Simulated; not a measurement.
# Si2Cl3F at 4 levels of theory: results, times and hardware

Si2Cl3F (SMILES F[Si][Si](Cl)(Cl)Cl) has 6 atoms, and is taken here as neutral and with spin multiplicity 1. A run at the CCSD(T)/def2-SVP level (104 basis functions) took 11 s, on 2 threads of an AMD EPYC 7R43 (Zen 3).

Neighbour distances: Si–Cl 2.08 to 2.09 Å, Si–Si 2.46 Å, Si–F 1.62 Å. Single points, computed with an electronic-structure code. Hardware for each run: 2 threads of an AMD EPYC 7R43 (Zen 3).

| Method | Basis | Energy (hartree) | Correlation energy (hartree) | HOMO–LUMO gap (eV) | Dipole (D) | Wall time | Notes |
| --- | --- | --- | --- | --- | --- | --- | --- |
| PBE0 | def2-SVPD (152 functions) | −2058.13949 | – | 3.61 | 2.08 | 11 s | also forces |
| MP2 | def2-TZVPP (241 functions) | −2057.09414 | −1.01529 | – | – | 14 s | 26 frozen orbitals |
| CCSD(T) | def2-SVP (104 functions) | −2056.07162 | −0.81129 | – | – | 11 s | 26 frozen orbitals |

No ratio to PBE0/def2-SVPD is drawn for MP2/def2-TZVPP or CCSD(T)/def2-SVP, since the runs differ in settings.

Another geometry was used too. Neighbour distances: Si–Cl 2.04 to 2.08 Å, Si–Si 2.30 Å, Si–F 1.63 Å. Single point, computed with an electronic-structure code. Settings: def2-SVP (104 functions); no search from other starts. r²SCAN-D4 took 1.9 s on 2 threads of an AMD EPYC 7R43 (Zen 3). Result: energy −2058.70980 hartree, HOMO–LUMO gap 2.21 eV.

The CCSD(T)/def2-SVP run was launched with `dft run input.yaml --threads 2 --pin off --max-ram 4350MiB --events-out events.jsonl --progress --plain --runs-dir runs`.

Times are wall-clock times, each measured once on a host shared with other jobs, which makes it rough. The times of the program are those of a development build of December 2026. Unless noted, its times include a search for a lower state from other starts. The results hold for the settings shown, and need not be converged.
